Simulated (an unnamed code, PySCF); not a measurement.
# ScN2H4Cl: B3LYP and B2GP-PLYP

ScN2H4Cl has 8 atoms, and is taken here with a charge of +1 and with spin multiplicity 2. A run at the B2GP-PLYP/pcseg-2 level (206 basis functions) took 30 s in the unnamed code, on 4 threads of an Arm Neoverse V1.

Neighbour distances: Sc–Cl 2.33 Å, Sc–N 1.97 Å, N–H 1.01 Å. Single point, computed with PySCF 2.14.0. Settings: 6-31G* (88 functions); unrestricted; B3LYP. Result: energy −1332.59735 hartree.

Neighbour distances: Sc–Cl 2.33 Å, Sc–N 1.97 Å, N–H 1.01 Å. Single point with forces, computed with the unnamed code. Settings: pcseg-2 (206 functions); unrestricted. B2GP-PLYP (12 frozen orbitals) took 30 s on 4 threads of an Arm Neoverse V1. Result: energy −1332.20216 hartree.

The B2GP-PLYP/pcseg-2 run was launched with `dft run in.yaml --threads 4 --pin off --events-out ev --progress --plain --max-ram 10444MiB`.

Each time is the wall time of a single run on a shared host, where other jobs can slow it. The unnamed code was a development build of December 2026, and later builds may differ in speed. Unless noted, its times include a search for a lower state from other starts. Results belong to these settings; their convergence is not shown here.
